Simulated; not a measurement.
# AlGe2H5: results and run times by method

AlGe2H5 has 8 atoms, and is taken here as neutral and with spin multiplicity 1. A run at the r²SCAN-D4/def2-SVP level (107 basis functions) took 1.1 s, on 2 threads of an Intel Xeon 6975P-C (Granite Rapids).

Neighbour distances: Ge–Ge 2.66 Å, Al–Ge 2.44 to 2.51 Å, Ge–H 1.58 to 1.60 Å, Al–H 1.54 to 1.68 Å. Single points, run with an electronic-structure code. Each run used 2 threads of an Intel Xeon 6975P-C (Granite Rapids).

| Method | Basis | Energy (hartree) | HOMO–LUMO gap (eV) | Wall time | Notes |
| --- | --- | --- | --- | --- | --- |
| r²SCAN-D4 | def2-SVP (107 functions) | −4398.73917 | 2.33 | 1.1 s | no search from other starts |
| HF | STO-3G (50 functions) | −4345.26513 | – | 0.22 s |  |

No ratio is drawn from the two times, since the runs differ in settings.

The r²SCAN-D4/def2-SVP run was launched with `dft run input.yaml --threads 2 --pin off --max-ram 4350MiB --events-out events.jsonl --progress --plain --runs-dir runs`.

Times are wall-clock times, each measured once on a shared host, where other jobs can slow it. The program was a development build of December 2026, and later builds may differ in speed. Unless noted, its times include a search for a lower state from other starts. The results hold for the settings shown, and need not be converged.
